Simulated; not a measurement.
# B63BiN64: results and run times by method

The system is a supercell of composition B63BiN64 with a charge of +2 per cell. A run at the HSE06 level (128 atoms, 1×1×1 shifted k mesh) took 17 s, on one NVIDIA GB200 GPU and 8 threads of an Arm Neoverse V2. Every run below took under a minute.

Cell: 128 atoms, edges of 10.199 Å, angles of 60°, 5.86 Å³ per atom. Single point with forces, populations and analysis of states, run with an electronic-structure code. Settings: plane waves to 420 eV with PAW; a 1×1×1 shifted k mesh; no spin polarisation; symmetry off. HSE06 took 17 s on one NVIDIA GB200 GPU and 8 threads of an Arm Neoverse V2. Result: gap 4.27 eV, largest force 0.692 eV/Å.

The forces show that the atoms are well away from equilibrium.

Starting cell: 128 atoms, edges of 10.199 Å, angles of 60°, 5.86 Å³ per atom. Its atoms' positions may differ from those above. Relaxation of the atoms, run with an electronic-structure code. Further output: populations. Settings: plane waves to 420 eV with PAW; a 1×1×1 shifted k mesh; no spin polarisation; symmetry off. PBEsol took 6.0 s on one NVIDIA GB200 GPU and 8 threads of an Arm Neoverse V2. Result: gap 2.75 eV.

The HSE06 run was launched with `dft run in.yaml --threads 8 --pin off --max-ram 118750MiB --runs-dir r --events-out ev --progress --plain --backend cuda --devices 0, --max-vram 170GiB`.

Times are wall-clock times, each measured once on a host shared with other jobs, which makes it rough. Other jobs may have used the GPU too. The program was a development build of December 2026, and later builds may differ in speed. Gaps lie between the cell's highest filled and lowest empty level on the k mesh. The 1×1×1 mesh is coarse, and a denser one would cost more. Results belong to these settings; their convergence is not shown here.
